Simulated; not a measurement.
What r²SCAN and CCSD(T) cost for C8H7B

C8H7B (SMILES C#CC1=C(C=C)C=CB1) has 16 atoms, and is taken here as neutral and with spin multiplicity 1. A run at the CCSD(T)/def2-SVP level (161 basis functions) took 2.9 min, on 2 threads of an Intel Xeon at 2.5 GHz (Skylake/Cascade Lake).

Neighbour distances: C–C 1.22 to 1.51 Å, B–C 1.57 to 1.59 Å, C–H 1.07 to 1.10 Å, B–H 1.20 Å. Single points, computed with an electronic-structure code. Each run used 2 threads of an Intel Xeon at 2.5 GHz (Skylake/Cascade Lake).

Method   Basis                       Energy (hartree)  Correlation energy (hartree)  Wall time  Notes
MP2      def2-TZVPP (377 functions)  −333.01987        −1.33043                      1.7 min    9 frozen orbitals
CCSD(T)  def2-SVP (161 functions)    −332.54459        −1.21708                      2.9 min    9 frozen orbitals

No ratio is drawn from the two times, since the runs differ in settings.

Another geometry was used too. Neighbour distances: C–C 1.20 to 1.49 Å, B–C 1.57 to 1.58 Å, C–H 1.05 to 1.08 Å, B–H 1.16 Å. Single point, computed with an electronic-structure code. Settings: def2-SVP (161 functions); no search from other starts. r²SCAN-D4 took 7.8 s on 2 threads of an Intel Xeon at 2.5 GHz (Skylake/Cascade Lake). Result: energy −333.32118 hartree, HOMO–LUMO gap 1.40 eV.

The CCSD(T)/def2-SVP run was launched with:
    dft run input.yaml --threads 2 --pin off --max-ram 5220MiB --events-out events.jsonl --progress --plain --runs-dir runs

Times are wall-clock times, each measured once on a host shared with other jobs, which makes it rough. The program was a development build of December 2026, and later builds may differ in speed. Unless noted, its times include a search for a lower state from other starts. Results belong to these settings; their convergence is not shown here.
